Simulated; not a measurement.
Zn3Te4 at 3 levels of theory: results, times and hardware

Zn3Te4 has 7 atoms, and is taken here as neutral and with spin multiplicity 3, which need not be its ground state. A run at the PBE0-D4/def2-SVP level (197 basis functions) finished in 28 s, on 4 threads of an Arm Neoverse V1. Every run below took under a minute.

Neighbour distances: Te–Te 2.83 Å, Zn–Te 2.49 to 2.50 Å, Zn–Zn 2.97 Å. Single points, computed with an electronic-structure code. Settings: def2-SVP (197 functions); unrestricted; no search from other starts; core potential. Hardware for each run: 4 threads of an Arm Neoverse V1.

Method     Energy (hartree)  Wall time  Notes
PBE-D4     −6408.87137       12 s       started from an earlier run
r²SCAN-D4  −6410.08906       25 s       started from an earlier run
PBE0-D4    −6409.02355       28 s

No ratio to PBE-D4 is drawn for r²SCAN-D4 or PBE0-D4, because of different settings or a start from an earlier run.

The PBE0-D4 run was launched with:
    dft run in.yaml --threads 4 --pin off --events-out ev --progress --plain --max-ram 4787MiB

Times are wall-clock times, each measured once on a shared host, where other jobs can slow it. The program was a development build of December 2026, and later builds may differ in speed. Results belong to these settings; their convergence is not shown here.
